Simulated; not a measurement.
# What r²SCAN and CCSD(T) cost for C4H9NSi2

C4H9NSi2 (SMILES C#C[SiH2]N[SiH2]C=C) has 16 atoms, and is taken here as neutral and with spin multiplicity 1. A run at the CCSD(T)/def2-SVP level (151 basis functions) needed 16 s, on 2 threads of an Intel Xeon 6975P-C (Granite Rapids).

Neighbour distances include: Si–N 1.73 to 1.75 Å, Si–C 1.84 to 1.87 Å, C–C 1.22 to 1.34 Å, Si–H 1.49 to 1.50 Å. Single points, computed with an electronic-structure code. Hardware for each run: 2 threads of an Intel Xeon 6975P-C (Granite Rapids).

| Method | Basis | Energy (hartree) | Correlation energy (hartree) | Wall time | Notes |
| --- | --- | --- | --- | --- | --- |
| MP2 | def2-TZVPP (365 functions) | −790.19558 | −1.07467 | 14 s | 15 frozen orbitals |
| CCSD(T) | def2-SVP (151 functions) | −789.64971 | −0.98096 | 16 s | 15 frozen orbitals |

No cost ratio is given, since the runs differ in settings.

Another geometry was used too. Neighbour distances include: Si–N 1.73 to 1.74 Å, Si–C 1.86 to 1.88 Å, C–C 1.20 to 1.32 Å, Si–H 1.46 to 1.47 Å. Single point, run with an electronic-structure code. Settings: def2-SVP (151 functions); no search from other starts. r²SCAN-D4 took 1.9 s on 2 threads of an Intel Xeon 6975P-C (Granite Rapids). Result: energy −791.01072 hartree, HOMO–LUMO gap 5.26 eV.

The CCSD(T)/def2-SVP run was launched with `dft run input.yaml --threads 2 --pin off --max-ram 5220MiB --events-out events.jsonl --progress --plain --runs-dir runs`.

Each time is the wall time of a single run on a host shared with other jobs, which makes it rough. The program was a development build of December 2026, and later builds may differ in speed. Unless noted, its times include a search for a lower state from other starts. The results hold for the settings shown, and need not be converged.
